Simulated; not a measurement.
MoH3O4F: results and run times by method

MoH3O4F has 9 atoms, and is taken here as neutral and with spin multiplicity 1. A run at the r²SCAN-D4/def2-SVP level (116 basis functions) took 1.7 s, on 2 threads of an Intel Xeon Platinum 8488C (Sapphire Rapids). Every run below took under ten seconds.

Neighbour distances: Mo–F 1.80 Å, Mo–O 1.73 to 1.78 Å, O–O 1.42 Å, O–H 0.96 to 0.97 Å. Single points, computed with an electronic-structure code. Each run used 2 threads of an Intel Xeon Platinum 8488C (Sapphire Rapids).

Method     Basis                     Energy (hartree)  HOMO–LUMO gap (eV)  Wall time  Notes
r²SCAN-D4  def2-SVP (116 functions)  −470.25666        1.82                1.7 s      no search from other starts; core potential
HF         STO-3G (55 functions)     −4331.13212       –                   0.58 s

No ratio is drawn from the two times, since the runs differ in settings.

The r²SCAN-D4/def2-SVP run was launched with:
    dft run input.yaml --threads 2 --pin off --max-ram 5220MiB --events-out events.jsonl --progress --plain --runs-dir runs

Each time is the wall time of a single run on a host shared with other jobs, which makes it rough. The program was a development build of December 2026, and later builds may differ in speed. Unless noted, its times include a search for a lower state from other starts. The results hold for the settings shown, and need not be converged.
